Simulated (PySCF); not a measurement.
# C7H7ClO: results and run times by method

C7H7ClO (SMILES OCc1ccccc1Cl) has 16 atoms, and is taken here as neutral and with spin multiplicity 1. A TDDFT calculation at the PBE0/def2-SVPD level (246 basis functions) needed 44 s in PySCF, on 1 thread of an Intel Xeon 6975P-C (Granite Rapids). Every run below took under a minute.

Neighbour distances include: C–Cl 1.73 Å, C–O 1.40 Å, C–C 1.38 to 1.51 Å, O–H 0.96 Å. TDDFT calculations with polarisability and fields on a grid, run with PySCF 2.14.0 (with in-house routines). Settings: density fitting. Hardware for each run: 1 thread of an Intel Xeon 6975P-C (Granite Rapids).
- PBE0 (def2-SVPD, 246 functions; 6 singlets and 2 triplets): 44 s; lowest singlet excitation 5.31 eV, HOMO–LUMO gap 6.58 eV
- ωB97X (MINI, 56 functions; 1 singlet and 5 triplets; Tamm–Dancoff): 7.0 s; lowest singlet excitation 5.75 eV, HOMO–LUMO gap 10.77 eV

No ratio is drawn from the two times, since the runs differ in settings.

Times are wall-clock times, each measured once on a shared host, where other jobs can slow it. Results belong to these settings; their convergence is not shown here.
